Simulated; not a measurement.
# Zn9H24O9: results and run times by method

Zn9H24O9 has 42 atoms, and is taken here with a charge of −1 and with spin multiplicity 2. A run at the PBE0-D4/def2-SVP level (525 basis functions) took 12 s, on one NVIDIA H100 GPU and 2 threads of an AMD EPYC 7R13 (Zen 3). Every run below took under a minute.

Neighbour distances: Zn–Zn 2.68 Å, Zn–O 1.96 to 2.25 Å, Zn–H 1.54 to 1.87 Å, O–H 0.97 to 1.11 Å. Single points, computed with an electronic-structure code. Settings: def2-SVP (525 functions); unrestricted; no search from other starts; density fitting. Each run used one NVIDIA H100 GPU and 2 threads of an AMD EPYC 7R13 (Zen 3).

| Method | Energy (hartree) | Wall time | Notes |
| --- | --- | --- | --- |
| PBE-D4 | −16700.31165 | 8.5 s | started from an earlier run |
| PBE0-D4 | −16700.57003 | 12 s |  |

No ratio is drawn from the two times, since the runs differ in settings. The highest filled level lies above zero in at least one run, where the extra charge is then held only by the finite basis.

The PBE0-D4 run was launched with `dft run in.yaml --threads 2 --pin off --events-out ev --progress --plain --max-ram 32768MiB --backend cuda --devices 0, --max-vram 18GiB`.

Times are wall-clock times, each measured once on a host shared with other jobs, which makes it rough. Other jobs may have used the GPU too. The program was a development build of December 2026, and later builds may differ in speed. Results belong to these settings; their convergence is not shown here.
